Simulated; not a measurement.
# SiN3H6F at 6 levels of theory: results, times and hardware

SiN3H6F has 11 atoms, and is taken here with a charge of +1 and with spin multiplicity 2. A run at the CCSD(T)/cc-pVDZ level (104 basis functions) needed 6.7 min, on 1 thread of an Arm Neoverse V2. Every run below took under ten minutes.

Neighbour distances: Si–F 1.61 Å, Si–N 1.70 Å, N–H 1.00 to 1.01 Å. Single points, computed with an electronic-structure code. Settings: unrestricted. Hardware for each run: 1 thread of an Arm Neoverse V2.

| Method | Basis | Energy (hartree) | Correlation energy (hartree) | Wall time | Notes |
| --- | --- | --- | --- | --- | --- |
| PBE | cc-pVDZ (104 functions) | −556.57973 | – | 41 s |  |
| revPBE | cc-pVDZ (104 functions) | −556.87595 | – | 42 s |  |
| HF | cc-pVDZ (104 functions) | −555.06761 | – | 20 s |  |
| B3LYP | 6-31G* (91 functions) | −557.01546 | – | 68 s |  |
| MP2 | cc-pVDZ (104 functions) | −555.81625 | −0.74864 | 16 s | 9 frozen orbitals |
| CCSD(T) | cc-pVDZ (104 functions) | −555.87654 | −0.80893 | 6.7 min | 9 frozen orbitals |

No ratio to PBE/cc-pVDZ is drawn for B3LYP/6-31G*, MP2/cc-pVDZ or CCSD(T)/cc-pVDZ, because of different settings or searches for a lower state. MP2/cc-pVDZ gives 93 % of the correlation energy of CCSD(T)/cc-pVDZ.

The CCSD(T)/cc-pVDZ run was launched with `dft run job.yaml --threads 1 --pin off --max-ram 2610MiB --events-out events.jsonl --progress --plain --runs-dir runs`.

Times are wall-clock times, each measured once on a host shared with other jobs, which makes it rough. The program was a development build of December 2026, and later builds may differ in speed. Unless noted, its times include a search for a lower state from other starts. The results hold for the settings shown, and need not be converged.
